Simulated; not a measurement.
# What r²SCAN and CCSD(T) cost for CH4BrGe

CH4BrGe (SMILES [CH2][GeH2][Br]) has 7 atoms, and is taken here as neutral and with spin multiplicity 2. A run at the CCSD(T)/def2-SVP level (98 basis functions) finished in 29 s, on 2 threads of an Arm Neoverse V1. Every run below took under a minute.

Neighbour distances: Ge–Br 2.35 Å, Ge–C 1.92 Å, Ge–H 1.54 Å, C–H 1.09 Å. Single points, run with an electronic-structure code. Settings: unrestricted. Each one ran with 2 threads of an Arm Neoverse V1.
- PBE0 (def2-TZVPD, 184 functions; also forces): 11 s; energy −4691.05320 hartree, dipole 2.38 D
- MP2 (def2-TZVPP, 183 functions; 19 frozen orbitals): 6.0 s; energy −4688.67185 hartree, correlation energy −0.67318 hartree
- CCSD(T) (def2-SVP, 98 functions; 19 frozen orbitals): 29 s; energy −4687.98503 hartree, correlation energy −0.61282 hartree

No ratio to PBE0/def2-TZVPD is drawn for MP2/def2-TZVPP or CCSD(T)/def2-SVP, since the runs differ in settings.

Another geometry was used too. Neighbour distances: Ge–Br 2.30 Å, Ge–C 1.90 Å, Ge–H 1.50 Å, C–H 1.08 Å. Single point, run with an electronic-structure code. Settings: def2-SVP (98 functions); unrestricted; no search from other starts. r²SCAN-D4 took 3.3 s on 2 threads of an Arm Neoverse V1. Result: energy −4691.00719 hartree.

The CCSD(T)/def2-SVP run was launched with `dft run input.yaml --threads 2 --pin off --max-ram 4350MiB --events-out events.jsonl --progress --plain --runs-dir runs`.

Each time is the wall time of a single run on a host shared with other jobs, which makes it rough. The times of the program are those of a development build of December 2026. Unless noted, its times include a search for a lower state from other starts. The results hold for the settings shown, and need not be converged.
